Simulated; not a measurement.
# In5AlAs6 at 2 levels of theory: results, times and hardware

The system is a crystal of composition In5AlAs6. A run at the r²SCAN level (12 atoms, 12×12×2 k mesh) took 6.5 min, on 4 threads of an Arm Neoverse V1. Every run below took under ten minutes.

Cell: 12 atoms, space group P3m1, edges of 4.309, 4.309 and 21.279 Å, angles of 90°, 90° and 120°, 28.51 Å³ per atom. Single points with forces and stress, run with an electronic-structure code. Settings: no spin polarisation. Each run used 4 threads of an Arm Neoverse V1.

| Method | Basis | k mesh | Gap (eV) | Pressure (GPa) | Largest force (eV/Å) | Wall time | Notes |
| --- | --- | --- | --- | --- | --- | --- | --- |
| PBE | PAW, 420 eV | 6×6×1 | none | 0.1 | 0.031 | 6.0 s |  |
| r²SCAN | PAW, 500 eV | 12×12×2 | 0.19 | −2.0 | 0.067 | 6.5 min | also bands on a path, DOS, populations and fields on a grid |

No cost ratio is given, since the runs differ in settings.

The r²SCAN run was launched with `dft run input.yaml --threads 4 --pin off --max-ram 8192MiB --backend cpu --events-out ev --progress --plain --runs-dir out`.

Times are wall-clock times, each measured once on a shared host, where other jobs can slow it. The times of the program are those of a development build of December 2026. Gaps are read on the k mesh, which can miss the band edges. Results belong to these settings; their convergence is not shown here.
